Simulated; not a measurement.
# How long does CCSD(T) take for C2H2F4O?

C2H2F4O (SMILES FC(F)OC(F)F) has 9 atoms, and is taken here as neutral and with spin multiplicity 1. A run at the CCSD(T)/def2-TZVPP level (245 basis functions) finished in 5.4 min, on 4 threads of an Arm Neoverse V1. Every run below took under ten minutes.

Neighbour distances: C–F 1.33 to 1.34 Å, C–O 1.37 Å, C–H 1.10 Å. Single points, computed with an electronic-structure code. Each run used 4 threads of an Arm Neoverse V1.

| Method | Basis | Energy (hartree) | Correlation energy (hartree) | HOMO–LUMO gap (eV) | Dipole (D) | Wall time | Notes |
| --- | --- | --- | --- | --- | --- | --- | --- |
| LDA | def2-TZVPP (245 functions) | −548.51326 | – | 8.93 | – | 1.1 s |  |
| BLYP-D4 | def2-TZVPP (245 functions) | −552.20086 | – | 8.77 | – | 1.9 s |  |
| B97M-V | def2-TZVPP (245 functions) | −552.09201 | – | 9.70 | – | 8.0 s |  |
| r²SCAN-D4 | def2-TZVPP (245 functions) | −552.02188 | – | 10.10 | 2.64 | 4.5 s | also forces |
| HF | cc-pVTZ-DK (238 functions) | −550.16563 | – | – | 3.17 | 15 s | also forces |
| HSE06-D4 | def2-TZVPP (245 functions) | −551.69649 | – | 10.79 | – | 3.0 s |  |
| PBE0-D4 | def2-TZVPP (245 functions) | −551.71958 | – | 11.57 | – | 2.7 s |  |
| ωB97X-V | def2-TZVPP (245 functions) | −552.08172 | – | 16.04 | – | 6.5 s |  |
| PBE-QIDH | def2-TZVPP (245 functions) | −551.64558 | – | – | – | 5.5 s | 7 frozen orbitals |
| MP2 | def2-QZVPP (459 functions) | −551.47244 | −1.67991 | – | – | 21 s | 7 frozen orbitals |
| RPA@PBE | def2-TZVPP (245 functions) | −552.00076 | −2.32354 | – | – | 5.5 s | 7 frozen orbitals |
| CCSD(T) | def2-TZVPP (245 functions) | −551.37446 | −1.60576 | – | – | 5.4 min | 7 frozen orbitals |

On like hardware and at like settings, PBE-QIDH/def2-TZVPP took about 5.0 times as long as LDA/def2-TZVPP, RPA@PBE/def2-TZVPP about 5.0 times and CCSD(T)/def2-TZVPP about 300 times. No ratio to LDA/def2-TZVPP is drawn for r²SCAN-D4/def2-TZVPP or MP2/def2-QZVPP, since the runs differ in settings.

The CCSD(T)/def2-TZVPP run was launched with `dft run in.yaml --threads 4 --pin off --events-out ev --progress --plain --max-ram 10444MiB`.

Times are wall-clock times, each measured once on a shared host, where other jobs can slow it. The times of the program are those of a development build of December 2026. Unless noted, its times include a search for a lower state from other starts. The results hold for the settings shown, and need not be converged.
